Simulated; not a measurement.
# CH2ClNSSi at 11 levels of theory: results, times and hardware

CH2ClNSSi (SMILES N=C1S[SiH]1Cl) has 7 atoms, and is taken here as neutral and with spin multiplicity 1. A run at the CCSD(T)/def2-TZVPP level (216 basis functions) needed 49 s, on 2 threads of an Intel Xeon 6975P-C (Granite Rapids). Every run below took under a minute.

Neighbour distances include: Si–Cl 2.03 Å, Si–S 2.10 Å, C–S 1.82 Å, Si–C 1.82 Å. Single points, run with an electronic-structure code. Each run used 2 threads of an Intel Xeon 6975P-C (Granite Rapids).

| Method | Basis | Energy (hartree) | Correlation energy (hartree) | HOMO–LUMO gap (eV) | Dipole (D) | Wall time | Notes |
| --- | --- | --- | --- | --- | --- | --- | --- |
| LDA | def2-TZVPP (216 functions) | −1237.25206 | – | 3.55 | – | 1.6 s |  |
| revPBE-D4 | def2-TZVPP (216 functions) | −1241.83487 | – | 3.69 | – | 2.3 s |  |
| B97M-V | def2-TZVPP (216 functions) | −1241.75108 | – | 4.24 | – | 8.5 s |  |
| r²SCAN-D4 | def2-TZVPP (216 functions) | −1241.92004 | – | 4.05 | 2.38 | 4.9 s | also forces |
| HSE06-D4 | def2-TZVPP (216 functions) | −1241.51088 | – | 5.06 | – | 4.4 s |  |
| LC-ωPBE | def2-TZVPP (216 functions) | −1241.63986 | – | 10.68 | – | 3.2 s |  |
| PBE0-D4 | def2-TZVPP (216 functions) | −1241.53712 | – | 5.84 | – | 3.9 s |  |
| B2PLYP | def2-TZVPP (216 functions) | −1241.59739 | – | – | – | 6.5 s | 17 frozen orbitals |
| MP2 | def2-QZVPP (384 functions) | −1240.46911 | −0.89643 | – | – | 23 s | 17 frozen orbitals |
| RPA@PBE | def2-TZVPP (216 functions) | −1240.81433 | −1.34437 | – | – | 4.2 s | 17 frozen orbitals |
| CCSD(T) | def2-TZVPP (216 functions) | −1240.44718 | −0.91130 | – | – | 49 s | 17 frozen orbitals |

With matching settings and hardware, B2PLYP/def2-TZVPP took about 4.2 times as long as LDA/def2-TZVPP, RPA@PBE/def2-TZVPP about 2.7 times and CCSD(T)/def2-TZVPP about 31 times. No ratio to LDA/def2-TZVPP is drawn for r²SCAN-D4/def2-TZVPP or MP2/def2-QZVPP, since the runs differ in settings.

The CCSD(T)/def2-TZVPP run was launched with `dft run in.yaml --threads 2 --pin off --events-out ev --progress --plain --max-ram 4352MiB`.

Each time is the wall time of a single run on a shared host, where other jobs can slow it. The times of the program are those of a development build of December 2026. Unless noted, its times include a search for a lower state from other starts. Results belong to these settings; their convergence is not shown here.
